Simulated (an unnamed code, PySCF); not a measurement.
# How long does CCSD(T) take for GeSiH5F?

GeSiH5F (SMILES [F][GeH2][SiH3]) has 8 atoms, and is taken here as neutral and with spin multiplicity 1. A run at the CCSD(T)/def2-QZVPP level (366 basis functions) needed 14 s in the unnamed code, on one NVIDIA H100 GPU and 2 threads of an AMD EPYC 7R13 (Zen 3).

Neighbour distances: Ge–Si 2.38 Å, Ge–F 1.75 Å, Ge–H 1.54 Å, Si–H 1.48 to 1.49 Å. Single points, computed with the unnamed code.

| Method | Basis | Energy (hartree) | Correlation energy (hartree) | HOMO–LUMO gap (eV) | Dipole (D) | Wall time | Hardware | Notes |
| --- | --- | --- | --- | --- | --- | --- | --- | --- |
| LDA | def2-TZVPP (191 functions) | −2464.41961 | – | 5.59 | – | 1.3 s | 2 threads, AMD EPYC 7R13 (Zen 3) |  |
| revPBE-D4 | def2-TZVPP (191 functions) | −2469.18199 | – | 5.81 | – | 1.8 s | 2 threads, AMD EPYC 7R13 (Zen 3) |  |
| B97M-V | def2-TZVPP (191 functions) | −2468.92906 | – | 6.29 | – | 7.0 s | 2 threads, AMD EPYC 7R13 (Zen 3) |  |
| r²SCAN-D4 | def2-TZVPP (191 functions) | −2469.34730 | – | 6.31 | 2.15 | 4.0 s | 2 threads, AMD EPYC 7R13 (Zen 3) | also forces |
| CAM-B3LYP-D4 | def2-TZVPP (191 functions) | −2469.53340 | – | 10.15 | – | 3.6 s | 2 threads, AMD EPYC 7R13 (Zen 3) |  |
| HSE06-D4 | def2-TZVPP (191 functions) | −2468.93374 | – | 7.05 | – | 3.1 s | 2 threads, AMD EPYC 7R13 (Zen 3) |  |
| PBE0-D4 | def2-TZVPP (191 functions) | −2468.94482 | – | 7.82 | – | 2.6 s | 2 threads, AMD EPYC 7R13 (Zen 3) |  |
| B2PLYP | def2-TZVPP (191 functions) | −2468.87833 | – | – | – | 4.4 s | 2 threads, AMD EPYC 7R13 (Zen 3) | 15 frozen orbitals |
| RPA@PBE | def2-TZVPP (191 functions) | −2467.73737 | −1.06253 | – | – | 3.8 s | 2 threads, AMD EPYC 7R13 (Zen 3) | 15 frozen orbitals |
| CCSD(T) | def2-TZVPP (191 functions) | −2467.42893 | −0.69224 | – | – | 7.0 s | 1 × NVIDIA H100 + 2 threads, AMD EPYC 7R13 (Zen 3) | 15 frozen orbitals |
| CCSD(T) | def2-QZVPP (366 functions) | −2467.76555 | −0.97241 | – | – | 14 s | 1 × NVIDIA H100 + 2 threads, AMD EPYC 7R13 (Zen 3) | 15 frozen orbitals |

With matching settings and hardware, PBE0-D4/def2-TZVPP took about 2.1 times as long as LDA/def2-TZVPP, B2PLYP/def2-TZVPP about 3.5 times and RPA@PBE/def2-TZVPP about 3.0 times. No ratio to LDA/def2-TZVPP is drawn for r²SCAN-D4/def2-TZVPP, CCSD(T)/def2-TZVPP or CCSD(T)/def2-QZVPP, since the runs differ in hardware or settings.

Neighbour distances: Ge–Si 2.38 Å, Ge–F 1.75 Å, Ge–H 1.54 Å, Si–H 1.48 to 1.49 Å. Single points with forces, computed with PySCF 2.14.0. Each one ran with 1 thread of an Intel Xeon at 2.7 GHz.

| Method | Basis | Energy (hartree) | Correlation energy (hartree) | HOMO–LUMO gap (eV) | Dipole (D) | Notes |
| --- | --- | --- | --- | --- | --- | --- |
| PBE | pcseg-2 (177 functions) | −2468.90663 | – | 5.69 | 2.13 |  |
| TPSS | 3-21G (54 functions) | −2457.19000 | – | 6.29 | 1.74 |  |
| HF | def2-SVP (89 functions) | −2466.23722 | – | 14.11 | 2.53 |  |
| PBE0 | def2-SVP (89 functions) | −2468.44721 | – | 7.98 | 2.15 |  |
| MP2 | def2-TZVP (146 functions) | −2467.35803 | −0.62221 | – | – | 15 frozen orbitals |

The CCSD(T)/def2-QZVPP run was launched with `dft run in.yaml --threads 2 --pin off --events-out ev --progress --plain --max-ram 32768MiB --backend cuda --devices 0, --max-vram 18GiB`.

Times are wall-clock times, each measured once on a host shared with other jobs, which makes it rough. Other jobs may have used the GPU too. The times of the unnamed code are those of a development build of December 2026. Unless noted, its times include a search for a lower state from other starts. Results belong to these settings; their convergence is not shown here.
